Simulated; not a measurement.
# Timings for Mg3O2: PBE, CCSD(T) and more

Mg3O2 has 5 atoms, and is taken here with a charge of +1 and with spin multiplicity 2. A run at the CCSD(T)/def2-SVP level (82 basis functions) took 15 s, on 4 threads of an Arm Neoverse V2, building on an earlier run. Every run below took under a minute.

Neighbour distances: Mg–Mg 2.58 Å, Mg–O 1.87 to 1.98 Å. Single points, computed with an electronic-structure code. Settings: unrestricted; no search from other starts; started from an earlier run. Each run used 4 threads of an Arm Neoverse V2.

| Method | Basis | Energy (hartree) | Correlation energy (hartree) | Wall time | Notes |
| --- | --- | --- | --- | --- | --- |
| BLYP-D4 | def2-TZVP (158 functions) | −750.66695 | – | 2.8 s |  |
| PBE-D4 | def2-TZVP (158 functions) | −750.12366 | – | 2.5 s | also forces |
| r²SCAN-D4 | def2-TZVP (158 functions) | −750.49896 | – | 4.9 s |  |
| B3LYP-D4 | def2-TZVP (158 functions) | −750.70682 | – | 3.4 s |  |
| PBE0-D4 | def2-TZVP (158 functions) | −750.16258 | – | 3.2 s |  |
| ωB97X-V | def2-TZVP (158 functions) | −750.47493 | – | 8.5 s |  |
| PBE-QIDH | def2-TZVP (158 functions) | −750.03933 | – | 4.3 s | 5 frozen orbitals |
| MP2 | def2-TZVP (158 functions) | −749.58104 | −1.05302 | 2.1 s | 5 frozen orbitals |
| RPA@PBE | def2-TZVP (158 functions) | −750.03965 | −1.57638 | 4.4 s | 5 frozen orbitals |
| CCSD(T) | def2-SVP (82 functions) | −748.60641 | −0.47680 | 15 s | 5 frozen orbitals |

No ratio to PBE-D4/def2-TZVP is drawn for the higher levels, since the runs differ in settings.

The CCSD(T)/def2-SVP run was launched with `dft run in.yaml --threads 4 --pin off --events-out ev --progress --plain --max-ram 3916MiB`.

Each time is the wall time of a single run on a host shared with other jobs, which makes it rough. The times of the program are those of a development build of December 2026. The results hold for the settings shown, and need not be converged.
